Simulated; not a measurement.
# Ga9As9H28 at 6 levels of theory: results, times and hardware

Ga9As9H28 has 46 atoms, and is taken here as neutral and with spin multiplicity 1. A run at the MP2/def2-TZVP level (1032 basis functions) needed 17 s, on one NVIDIA H100 GPU and 11 threads of an AMD EPYC 7R13 (Zen 3), building on an earlier run. Every run below took under a minute.

Neighbour distances: Ga–As 2.41 to 2.57 Å, As–H 1.52 to 1.53 Å, Ga–H 1.57 to 1.60 Å. Single points, run with an electronic-structure code. Settings: no search from other starts. Hardware for each run: one NVIDIA H100 GPU and 11 threads of an AMD EPYC 7R13 (Zen 3).

| Method | Basis | Energy (hartree) | Correlation energy (hartree) | HOMO–LUMO gap (eV) | Dipole (D) | Wall time | Notes |
| --- | --- | --- | --- | --- | --- | --- | --- |
| PBE-D4 | def2-TZVP (1032 functions) | −37458.16766 | – | 3.60 | – | 8.0 s | density fitting; started from an earlier run |
| r²SCAN-D4 | def2-TZVP (1032 functions) | −37463.64798 | – | 4.01 | 6.81 | 8.5 s | density fitting; started from an earlier run; also forces |
| HF | 6-31G (542 functions) | −37427.40113 | – | 10.21 | – | 7.0 s | density fitting |
| B3LYP-D4 | 6-31G (542 functions) | −37458.36832 | – | 4.91 | – | 6.0 s | density fitting |
| PBE0-D4 | def2-TZVP (1032 functions) | −37459.14684 | – | 5.26 | – | 11 s | density fitting; started from an earlier run |
| MP2 | def2-TZVP (1032 functions) | −37438.24414 | −4.60652 | – | – | 17 s | 162 frozen orbitals; started from an earlier run |

No ratio to PBE-D4/def2-TZVP is drawn for the higher levels, because of different settings or a start from an earlier run.

The MP2/def2-TZVP run was launched with `dft run in.yaml --threads 11 --pin off --events-out ev --progress --plain --max-ram 174080MiB --backend cuda --devices 0, --max-vram 75GiB`.

Times are wall-clock times, each measured once on a shared host, where other jobs can slow it. The times of the program are those of a development build of December 2026. Results belong to these settings; their convergence is not shown here.
